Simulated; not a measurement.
What BHLYP and B97M-V cost for CH5BOSSi

CH5BOSSi has 10 atoms, and is taken here as neutral and with spin multiplicity 3, which need not be its ground state. A run at the B97M-V/aug-pcseg-2 level (353 basis functions) finished in 2.2 min, on 4 threads of an Arm Neoverse V2. Every run below took under five minutes.

Neighbour distances include: C–S 1.75 Å, B–Si 1.87 Å, C–O 1.34 Å, B–C 1.49 Å. Single point with forces, run with an electronic-structure code. Settings: aug-pcseg-2 (353 functions); unrestricted. B97M-V took 2.2 min on 4 threads of an Arm Neoverse V2. Result: energy −828.64341 hartree, dipole 3.07 D.

Another geometry was used too. Neighbour distances include: C–S 2.10 Å, B–Si 1.48 Å, C–O 1.59 Å, B–C 1.53 Å. The geometry need not be a minimum. Single point with forces, computed with an electronic-structure code. Settings: cc-pVDZ (103 functions); unrestricted. BHLYP took 2.5 s on 4 threads of an Arm Neoverse V2. Result: energy −828.34501 hartree, dipole 0.87 D.

The B97M-V/aug-pcseg-2 run was launched with:
    dft run in.yaml --threads 4 --pin off --events-out ev --progress --plain --max-ram 10444MiB

Times are wall-clock times, each measured once on a shared host, where other jobs can slow it. The times of the program are those of a development build of December 2026. Unless noted, its times include a search for a lower state from other starts. The results hold for the settings shown, and need not be converged.
